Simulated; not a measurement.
# GaN: results and run times by method

The system is a periodic cell of composition GaN. A run at the HSE06 level (128 atoms, 1×1×1 k mesh) needed 1.8 min, on one NVIDIA H100 GPU and 4 threads of an AMD EPYC 7R13 (Zen 3). Every run below took under five minutes.

Cell: 128 atoms, space group F-43m, edges of 12.723 Å, angles of 60°, 11.38 Å³ per atom. Single points with forces, populations and analysis of states, run with an electronic-structure code. Settings: a 1×1×1 k mesh; no spin polarisation. Each one ran with one NVIDIA H100 GPU and 4 threads of an AMD EPYC 7R13 (Zen 3).
- PBEsol (plane waves to 420 eV with PAW; also stress): 7.6 s; gap 1.68 eV
- r²SCAN (plane waves to 500 eV with PAW): 8.9 s; gap 2.15 eV
- HSE06 (plane waves to 420 eV with PAW): 1.8 min; gap 3.03 eV

No ratio to PBEsol is drawn for r²SCAN or HSE06, since the runs differ in settings. From PBEsol to HSE06 the gap goes from 1.68 to 3.03 eV.

The HSE06 run was launched with `dft run in.yaml --threads 4 --pin off --max-ram 42750MiB --runs-dir r --events-out ev --progress --plain --backend cuda --devices 0, --max-vram 37GiB`.

Each time is the wall time of a single run on a shared host, where other jobs can slow it. Other jobs may have used the GPU too. The times of the program are those of a development build of December 2026. Gaps are read on the k mesh, which can miss the band edges. The results hold for the settings shown, and need not be converged.
